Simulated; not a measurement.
# CaSnF6: results and run times by method

The system is a periodic cell of composition CaSnF6. A relaxation of cell and atoms at the r²SCAN+rVV10 level (8 atoms, 6×6×4 k mesh) needed 32 s, on 4 threads of an AMD EPYC 9R45 (Zen 5). Every run below took under a minute.

Starting cell: 8 atoms, edges of 4.216, 4.216 and 8.881 Å, angles of 90°, 19.74 Å³ per atom. Relaxation of cell and atoms, computed with an electronic-structure code. Settings: plane waves to 500 eV with PAW; a 6×6×4 k mesh; no spin polarisation. r²SCAN+rVV10 took 32 s on 4 threads of an AMD EPYC 9R45 (Zen 5). Result: relaxed volume 19.18 Å³/atom, no gap.

Starting cell: 8 atoms, edges of 4.219, 4.219 and 7.989 Å, angles of 90°, 90° and 89.5°, 17.77 Å³ per atom. Relaxation of cell and atoms, computed with an electronic-structure code. Settings: plane waves to 420 eV with PAW; a 6×6×4 k mesh; no spin polarisation. PBEsol took 34 s on 4 threads of an AMD EPYC 9R45 (Zen 5). Result: relaxed volume 19.74 Å³/atom, no gap.

The r²SCAN+rVV10 run was launched with `dft run input.yaml --threads 4 --pin off --max-ram 4608MiB --backend cpu --events-out ev --progress --plain --runs-dir out`.

Each time is the wall time of a single run on a host shared with other jobs, which makes it rough. The times of the program are those of a development build of December 2026. Results belong to these settings; their convergence is not shown here.
